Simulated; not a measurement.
MgZr7O15 at 3 levels of theory: results, times and hardware

The system is a supercell of composition MgZr7O15. A run at the HSE06 level (23 atoms, 1×1×1 shifted k mesh) needed 30 s, on one NVIDIA H100 GPU and 2 threads of an AMD EPYC 7R13 (Zen 3). Every run below took under a minute.

Cell: 23 atoms, edges of 7.358 Å, angles of 121°, 121° and 88.2°, 12.05 Å³ per atom. Single points with forces, run with an electronic-structure code. Settings: no spin polarisation. Hardware for each run: one NVIDIA H100 GPU and 2 threads of an AMD EPYC 7R13 (Zen 3).

Method  Basis                         k mesh         Gap (eV)  Largest force (eV/Å)  Wall time
PBE     PAW (an earlier set), 420 eV  2×2×2 shifted  3.37      0.234                 12 s
r²SCAN  PAW (an earlier set), 500 eV  1×1×1 shifted  3.96      0.103                 10 s
HSE06   PAW (an earlier set), 420 eV  1×1×1 shifted  5.04      0.276                 30 s

No ratio to PBE is drawn for r²SCAN or HSE06, since the runs differ in settings.

Each time is the wall time of a single run on a host shared with other jobs, which makes it rough. Other jobs may have used the GPU too. The program was a development build of December 2026, and later builds may differ in speed. Gaps lie between the cell's highest filled and lowest empty level on the k mesh. The 1×1×1 mesh is coarse, and a denser one would cost more. Results belong to these settings; their convergence is not shown here.
